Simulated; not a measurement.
# The cost of calculations on C18H8F6S4

C18H8F6S4 (SMILES FC(F)(F)c1ccc(-c2ccc(-c3ccc(-c4ccc(C(F)(F)F)s4)s3)s2)s1) has 36 atoms, and is taken here as neutral and with spin multiplicity 3, which need not be its ground state. A run at the PBE0-D4/def2-TZVP level (940 basis functions) finished in 32 s, on one NVIDIA H100 GPU and 2 threads of an AMD EPYC 7R13 (Zen 3). Every run below took under a minute.

Neighbour distances: C–S 1.74 to 1.75 Å, C–F 1.35 to 1.36 Å, C–C 1.38 to 1.50 Å, C–H 1.10 Å. Single points, computed with an electronic-structure code. Settings: def2-TZVP (940 functions); unrestricted; no search from other starts; density fitting. Each one ran with one NVIDIA H100 GPU and 2 threads of an AMD EPYC 7R13 (Zen 3).

| Method | Energy (hartree) | Wall time | Notes |
| --- | --- | --- | --- |
| PBE-D4 | −2881.06555 | 18 s | started from an earlier run |
| PBE0-D4 | −2881.19817 | 32 s |  |

No cost ratio is given, since the runs differ in settings.

The PBE0-D4 run was launched with `dft run in.yaml --threads 2 --pin off --events-out ev --progress --plain --max-ram 32768MiB --backend cuda --devices 0, --max-vram 18GiB`.

Each time is the wall time of a single run on a host shared with other jobs, which makes it rough. Other jobs may have used the GPU too. The program was a development build of December 2026, and later builds may differ in speed. Results belong to these settings; their convergence is not shown here.
